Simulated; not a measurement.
# What PBE and r²SCAN cost for SbH3OF6

The system is a periodic cell of composition SbH3OF6. A run at the r²SCAN level (44 atoms, 3×3×3 k mesh) needed 2.6 min, on 1 thread of an Arm Neoverse V1. Every run below took under five minutes.

Cell: 44 atoms, space group I2_13, edges of 8.857 Å, angles of 109.5°, 12.16 Å³ per atom. Single points with forces, stress, populations and field gradients, computed with an electronic-structure code. Settings: a 3×3×3 k mesh; no spin polarisation. Each one ran with 1 thread of an Arm Neoverse V1.

| Method | Basis | Gap (eV) | Pressure (GPa) | Largest force (eV/Å) | Wall time | Notes |
| --- | --- | --- | --- | --- | --- | --- |
| PBE | PAW, 420 eV | 4.76 | 0.8 | 0.158 | 88 s | also fields on a grid |
| r²SCAN | PAW, 500 eV | 5.58 | −4.0 | 0.609 | 2.6 min |  |

No cost ratio is given, since the runs differ in settings.

The r²SCAN run was launched with `dft run input.yaml --threads 1 --pin off --max-ram 2560MiB --backend cpu --events-out ev --progress --plain --runs-dir out`.

Times are wall-clock times, each measured once on a shared host, where other jobs can slow it. The program was a development build of December 2026, and later builds may differ in speed. Gaps are read on the k mesh, which can miss the band edges. Results belong to these settings; their convergence is not shown here.
